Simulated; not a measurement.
# The cost of calculations on CH7AlBN

CH7AlBN (SMILES [CH2]B[NH2+][AlH2]) has 11 atoms, and is taken here with a charge of +1 and with spin multiplicity 2. A run at the r²SCAN-D4/def2-SVP level (95 basis functions) finished in 3.3 s, on 2 threads of an Arm Neoverse V1. Every run below took under ten seconds.

Neighbour distances include: Al–N 1.96 Å, B–N 1.52 Å, B–C 1.50 Å, Al–H 1.52 to 1.53 Å. Single points, computed with an electronic-structure code. Settings: unrestricted. Each one ran with 2 threads of an Arm Neoverse V1.
- r²SCAN-D4 (def2-SVP, 95 functions; no search from other starts): 3.3 s; energy −363.80046 hartree
- HF (STO-3G, 31 functions): 0.14 s; energy −358.49271 hartree

No cost ratio is given, since the runs differ in settings.

The r²SCAN-D4/def2-SVP run was launched with `dft run input.yaml --threads 2 --pin off --max-ram 4350MiB --events-out events.jsonl --progress --plain --runs-dir runs`.

Times are wall-clock times, each measured once on a host shared with other jobs, which makes it rough. The program was a development build of December 2026, and later builds may differ in speed. Unless noted, its times include a search for a lower state from other starts. The results hold for the settings shown, and need not be converged.
